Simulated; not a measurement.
# Timings for AlSi2H5: PBE, CCSD(T) and more

AlSi2H5 has 8 atoms, and is taken here as neutral and with spin multiplicity 1. A run at the CCSD(T)/def2-TZVPP level (196 basis functions) took 21 s, on 2 threads of an Arm Neoverse V2.

Neighbour distances: Si–Si 2.31 Å, Al–Si 2.31 to 2.42 Å, Si–H 1.49 to 1.59 Å, Al–H 1.58 Å. Single points, computed with an electronic-structure code. Settings: def2-TZVPP (196 functions). Each run used 2 threads of an Arm Neoverse V2.
- PBE-D4: 1.9 s; energy −823.94863 hartree
- r²SCAN-D4: 4.0 s; energy −824.30208 hartree
- B3LYP-D4: 2.2 s; energy −824.45644 hartree
- PBE0-D4: 2.3 s; energy −824.02803 hartree, HOMO–LUMO gap 4.94 eV
- ωB97M-V: 8.5 s; energy −824.30159 hartree
- CCSD(T) (15 frozen orbitals): 21 s; energy −823.04027 hartree, correlation energy −0.39921 hartree

At the same numerical settings on the same kind of machine, r²SCAN-D4 took about 2.1 times as long as PBE-D4, ωB97M-V about 4.5 times and CCSD(T) about 11 times.

The CCSD(T) run was launched with `dft run in.yaml --threads 2 --pin off --events-out ev --progress --plain --max-ram 4352MiB`.

Times are wall-clock times, each measured once on a shared host, where other jobs can slow it. The times of the program are those of a development build of December 2026. Unless noted, its times include a search for a lower state from other starts. Results belong to these settings; their convergence is not shown here.
